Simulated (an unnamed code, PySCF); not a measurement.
# What r²SCAN and CCSD(T) cost for C2H8O4Si2

C2H8O4Si2 (SMILES O[SiH]1OCC(O[SiH3])O1) has 16 atoms, and is taken here as neutral and with spin multiplicity 1. A run at the CCSD(T)/def2-SVP level (160 basis functions) needed 53 s in the unnamed code, on 4 threads of an Arm Neoverse V1.

Neighbour distances include: Si–O 1.65 to 1.69 Å, C–O 1.40 to 1.42 Å, C–C 1.55 Å, Si–H 1.47 to 1.49 Å. Single points, run with the unnamed code. Each run used 4 threads of an Arm Neoverse V1.

| Method | Basis | Energy (hartree) | Correlation energy (hartree) | Wall time | Notes |
| --- | --- | --- | --- | --- | --- |
| MP2 | def2-TZVPP (382 functions) | −959.58700 | −1.50890 | 13 s | 16 frozen orbitals |
| CCSD(T) | def2-SVP (160 functions) | −958.67549 | −1.28361 | 53 s | 16 frozen orbitals |

No cost ratio is given, since the runs differ in settings.

Another geometry was used too. Neighbour distances include: Si–O 1.61 to 1.65 Å, C–O 1.37 to 1.39 Å, C–C 1.55 Å, Si–H 1.44 to 1.46 Å. NMR calculation with field gradients, run with PySCF 2.14.0 (with in-house routines). Settings: pcSseg-1 (190 functions); density fitting; PBE0. Result: mean C shielding 101.5 ppm, mean H shielding 27.27 ppm, HOMO–LUMO gap 8.69 eV.

Another geometry was used too. Neighbour distances include: Si–O 1.61 to 1.65 Å, C–O 1.37 to 1.39 Å, C–C 1.55 Å, Si–H 1.44 to 1.47 Å. Single point, run with the unnamed code. Settings: def2-SVP (160 functions); no search from other starts. r²SCAN-D4 took 2.5 s on 4 threads of an Arm Neoverse V1. Result: energy −960.32466 hartree.

The CCSD(T)/def2-SVP run was launched with `dft run input.yaml --threads 4 --pin off --max-ram 7830MiB --events-out events.jsonl --progress --plain --runs-dir runs`.

Each time is the wall time of a single run on a host shared with other jobs, which makes it rough. The times of the unnamed code are those of a development build of December 2026. Unless noted, its times include a search for a lower state from other starts. The results hold for the settings shown, and need not be converged.
